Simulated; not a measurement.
# CHBr3: results and run times by method

CHBr3 has 5 atoms, and is taken here as neutral and with spin multiplicity 3, which need not be its ground state. A run at the CCSD(T)/def2-SVP level (115 basis functions) took 59 s, on 2 threads of an Intel Xeon Platinum 8488C (Sapphire Rapids). Every run below took under five minutes.

Neighbour distances: Br–Br 2.96 Å, C–Br 1.85 to 1.88 Å, C–H 1.10 Å. Single points, run with an electronic-structure code. Settings: unrestricted. Hardware for each run: 2 threads of an Intel Xeon Platinum 8488C (Sapphire Rapids).
- MP2 (def2-TZVPP, 189 functions; 28 frozen orbitals): 25 s; energy −7756.58080 hartree, correlation energy −0.95058 hartree
- CCSD(T) (def2-SVP, 115 functions; 28 frozen orbitals): 59 s; energy −7755.46718 hartree, correlation energy −0.83068 hartree

No cost ratio is given, since the runs differ in settings.

The CCSD(T)/def2-SVP run was launched with `dft run input.yaml --threads 2 --pin off --max-ram 4350MiB --events-out events.jsonl --progress --plain --runs-dir runs`.

Each time is the wall time of a single run on a host shared with other jobs, which makes it rough. The times of the program are those of a development build of December 2026. Unless noted, its times include a search for a lower state from other starts. Results belong to these settings; their convergence is not shown here.
